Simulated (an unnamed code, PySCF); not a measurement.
# C5H10S: results and run times by method

C5H10S (SMILES CC(=S)C(C)C) has 16 atoms, and is taken here as neutral and with spin multiplicity 1. A run at the CCSD(T)/def2-SVP level (138 basis functions) needed 16 s in the unnamed code, on 4 threads of an Arm Neoverse V2.

Neighbour distances: C–S 1.64 Å, C–C 1.50 to 1.54 Å, C–H 1.10 to 1.11 Å. Single points, computed with the unnamed code. Hardware for each run: 4 threads of an Arm Neoverse V2.
- MP2 (def2-TZVPP, 337 functions; 10 frozen orbitals): 7.2 s; energy −593.79691 hartree, correlation energy −1.03964 hartree
- CCSD(T) (def2-SVP, 138 functions; 10 frozen orbitals): 16 s; energy −593.35914 hartree, correlation energy −0.94975 hartree

No cost ratio is given, since the runs differ in settings.

Another geometry was used too. Neighbour distances: C–S 1.63 Å, C–C 1.49 to 1.54 Å, C–H 1.09 Å. NMR calculation with fields on a grid, computed with PySCF 2.14.0 (with in-house routines). Settings: aug-pcSseg-1 (253 functions); density fitting; HSE06. Result: mean C shielding 99.2 ppm, mean H shielding 29.58 ppm, HOMO–LUMO gap 3.57 eV.

Another geometry was used too. Neighbour distances: C–S 1.62 Å, C–C 1.49 to 1.53 Å, C–H 1.09 to 1.10 Å. Single point, computed with the unnamed code. Settings: def2-SVP (138 functions); no search from other starts. r²SCAN-D4 took 1.5 s on 4 threads of an Arm Neoverse V2. Result: energy −594.31459 hartree.

The CCSD(T)/def2-SVP run was launched with `dft run input.yaml --threads 4 --pin off --max-ram 8700MiB --events-out events.jsonl --progress --plain --runs-dir runs`.

Times are wall-clock times, each measured once on a shared host, where other jobs can slow it. The times of the unnamed code are those of a development build of December 2026. Unless noted, its times include a search for a lower state from other starts. Results belong to these settings; their convergence is not shown here.
